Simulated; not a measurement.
C2H4SSeSi at 2 levels of theory: results, times and hardware

C2H4SSeSi (SMILES SC1=C[Se][SiH2]1) has 9 atoms, and is taken here as neutral and with spin multiplicity 3, which need not be its ground state. A run at the HSE06/def2-TZVPD level (256 basis functions) needed 86 s, on 4 threads of an Intel Xeon Platinum 8259CL (Cascade Lake).

Neighbour distances include: Si–Se 2.30 Å, C–Se 1.93 Å, C–S 1.75 Å, Si–C 1.86 Å. Single points, computed with an electronic-structure code. Hardware for each run: 4 threads of an Intel Xeon Platinum 8259CL (Cascade Lake).

Method      Basis                       Energy (hartree)  Wall time  Notes
HSE06       def2-TZVPD (256 functions)  −3167.12028       86 s       restricted open-shell
r²SCAN0-D4  def2-SVP (116 functions)    −3167.02802       10 s       unrestricted; density fitting

No cost ratio is given, since the runs differ in settings.

The HSE06/def2-TZVPD run was launched with:
    dft run in.yaml --threads 4 --pin off --events-out ev --progress --plain --max-ram 10444MiB

Times are wall-clock times, each measured once on a shared host, where other jobs can slow it. The program was a development build of December 2026, and later builds may differ in speed. Unless noted, its times include a search for a lower state from other starts. Results belong to these settings; their convergence is not shown here.
